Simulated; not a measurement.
# Na3CoN6O12: results and run times by method

The system is a periodic cell of composition Na3CoN6O12. A run at the r²SCAN level (22 atoms, 4×4×4 k mesh) finished in 66 s, on 4 threads of an Arm Neoverse V2. Every run below took under five minutes.

Starting cell: 22 atoms, space group R-3, edges of 6.698 Å, angles of 71.3°, 11.89 Å³ per atom. Relaxation of the atoms, run with an electronic-structure code. Further output: populations and field gradients. Settings: plane waves to 420 eV with PAW; a 4×4×4 k mesh; spin-polarised. PBE took 79 s on 4 threads of an Arm Neoverse V2. Result: gap 2.45 eV.

Cell: 22 atoms, space group R-3, edges of 6.698 Å, angles of 71.3°, 11.89 Å³ per atom. Single point with forces, stress, populations and field gradients, computed with an electronic-structure code. Settings: plane waves to 500 eV with PAW; a 4×4×4 k mesh; spin-polarised. r²SCAN took 66 s on 4 threads of an Arm Neoverse V2. Result: gap 2.82 eV, pressure −2.3 GPa.

The r²SCAN run was launched with `dft run input.yaml --threads 4 --pin off --max-ram 8192MiB --backend cpu --events-out ev --progress --plain --runs-dir out`.

Each time is the wall time of a single run on a shared host, where other jobs can slow it. The times of the program are those of a development build of December 2026. With spin, its times can include a search for a lower state. Gaps are read on the k mesh, which can miss the band edges. Some runs may not have reached the lowest state. Results belong to these settings; their convergence is not shown here.
